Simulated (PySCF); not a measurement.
# C7H5F3Se at 2 levels of theory: results, times and hardware

C7H5F3Se (SMILES FC(F)(F)C1=CC=CC1=C[SeH]) has 16 atoms, and is taken here as neutral and with spin multiplicity 1. A run at the PBE0/def2-SVP level (197 basis functions) needed 15 s in PySCF, on 1 thread of an Arm Neoverse V2. Every run below took under a minute.

Neighbour distances include: C–Se 1.85 Å, C–F 1.34 to 1.36 Å, C–C 1.35 to 1.48 Å, Se–H 1.43 Å. Single point, computed with PySCF 2.14.0 (with in-house routines). Settings: def2-SVP (197 functions); density fitting; continuum solvent, acetonitrile. PBE0 took 15 s on 1 thread of an Arm Neoverse V2. Result: energy −2969.20621 hartree, HOMO–LUMO gap 4.38 eV, dipole 2.61 D.

The geometry is the same as above. NMR calculation, run with PySCF 2.14.0 (with in-house routines). Settings: pcSseg-1 (236 functions); density fitting; continuum solvent, acetonitrile. KT2 took 28 s on 1 thread of an Arm Neoverse V2. Result: mean C shielding 55.4 ppm, mean H shielding 24.80 ppm, HOMO–LUMO gap 2.65 eV.

Times are wall-clock times, each measured once on a shared host, where other jobs can slow it. The results hold for the settings shown, and need not be converged.
